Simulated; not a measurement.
# How long does HSE06 take for Ag3Cu5O4?

The system is a periodic cell of composition Ag3Cu5O4. A run at the HSE06 level (48 atoms, 1×1×1 k mesh) finished in 14 s, on one NVIDIA GB200 GPU and 8 threads of an Arm Neoverse V2. Every run below took under a minute.

Cell: 48 atoms, space group P1, edges of 8.810 Å, angles of 90°, 14.25 Å³ per atom. Single points with forces, populations and analysis of states, computed with an electronic-structure code. Settings: a 1×1×1 k mesh; no spin polarisation. Each one ran with one NVIDIA GB200 GPU and 8 threads of an Arm Neoverse V2.
- r²SCAN (plane waves to 500 eV with PAW): 3.8 s; gap 0.52 eV, largest force 0.355 eV/Å
- HSE06 (plane waves to 420 eV with PAW): 14 s; gap 1.64 eV, largest force 0.228 eV/Å

No cost ratio is given, since the runs differ in settings.

The HSE06 run was launched with `dft run in.yaml --threads 8 --pin off --max-ram 118750MiB --runs-dir r --events-out ev --progress --plain --backend cuda --devices 0, --max-vram 170GiB`.

Times are wall-clock times, each measured once on a shared host, where other jobs can slow it. Other jobs may have used the GPU too. The program was a development build of December 2026, and later builds may differ in speed. Gaps are read on the k mesh, which can miss the band edges. The 1×1×1 mesh is coarse, and a denser one would cost more. The results hold for the settings shown, and need not be converged.
